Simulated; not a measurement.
Cs2NaInF6 at 2 levels of theory: results, times and hardware

The system is a crystal of composition Cs2NaInF6. A run at the r²SCAN level (10 atoms, 6×6×6 k mesh) finished in 12 s, on 2 threads of an Arm Neoverse V2. Every run below took under a minute.

Cell: 10 atoms, space group Fm-3m, edges of 6.283 Å, angles of 60°, 17.54 Å³ per atom. Single points with forces, stress and bands on a path, computed with an electronic-structure code. Settings: a 6×6×6 k mesh; no spin polarisation. Hardware for each run: 2 threads of an Arm Neoverse V2.

Method  Basis        Gap (eV)  Pressure (GPa)  Largest force (eV/Å)  Wall time
PBE     PAW, 420 eV  5.69      3.1             0.242                 5.4 s
r²SCAN  PAW, 500 eV  6.51      0.0             0.000                 12 s

No cost ratio is given, since the runs differ in settings.

Starting cell: 10 atoms, space group Fm-3m, edges of 6.250 Å, angles of 60°, 17.26 Å³ per atom. Relaxation of cell and atoms, computed with an electronic-structure code. Further output: DOS, Bader charges, populations and fields on a grid. Settings: plane waves to 500 eV with PAW; a 5×5×5 k mesh; no spin polarisation; started from an earlier run. r²SCAN took 57 s on 2 threads of an Arm Neoverse V2. Result: relaxed volume 17.56 Å³/atom, gap 6.51 eV.

The r²SCAN (single point) run was launched with:
    dft run input.yaml --threads 2 --pin off --max-ram 3686MiB --backend cpu --events-out ev --progress --plain --runs-dir out

Times are wall-clock times, each measured once on a host shared with other jobs, which makes it rough. The times of the program are those of a development build of December 2026. Gaps are read on the k mesh, which can miss the band edges. The results hold for the settings shown, and need not be converged.
